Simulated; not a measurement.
# The cost of calculations on Cu16HO

The system is a slab of composition Cu16HO. A run at the r²SCAN level (18 atoms, 6×6×1 k mesh) finished in 23 s, on 4 threads of an AMD EPYC 9R45 (Zen 5). Every run below took under a minute.

Cell: 18 atoms, edges of 5.105, 5.105 and 22.753 Å, angles of 90°, 90° and 60°. Single points with forces, computed with an electronic-structure code. Settings: a 6×6×1 k mesh; no spin polarisation.

| Method | Basis | Gap (eV) | Largest force (eV/Å) | Wall time | Hardware |
| --- | --- | --- | --- | --- | --- |
| PBE | PAW, 420 eV | none | 0.289 | 5.6 s | 1 × NVIDIA H100 + 2 threads, AMD EPYC 7R13 (Zen 3) |
| RPBE | PAW, 420 eV | none | 0.410 | 11 s | 1 × NVIDIA H100 + 2 threads, AMD EPYC 7R13 (Zen 3) |
| r²SCAN | PAW, 500 eV | none | 0.435 | 23 s | 4 threads, AMD EPYC 9R45 (Zen 5) |
| r²SCAN | PAW, 500 eV | none | 0.435 | 5.2 s | 1 × NVIDIA H100 + 2 threads, AMD EPYC 7R13 (Zen 3) |

No ratio to PBE is drawn for r²SCAN (CPU) or r²SCAN (GPU), since the runs differ in hardware or settings.

The r²SCAN (CPU) run was launched with `dft run input.yaml --threads 4 --pin off --max-ram 8192MiB --backend cpu --events-out ev --progress --plain --runs-dir out`.

Each time is the wall time of a single run on a host shared with other jobs, which makes it rough. Other jobs may have used the GPU too. The times of the program are those of a development build of December 2026. Results belong to these settings; their convergence is not shown here.
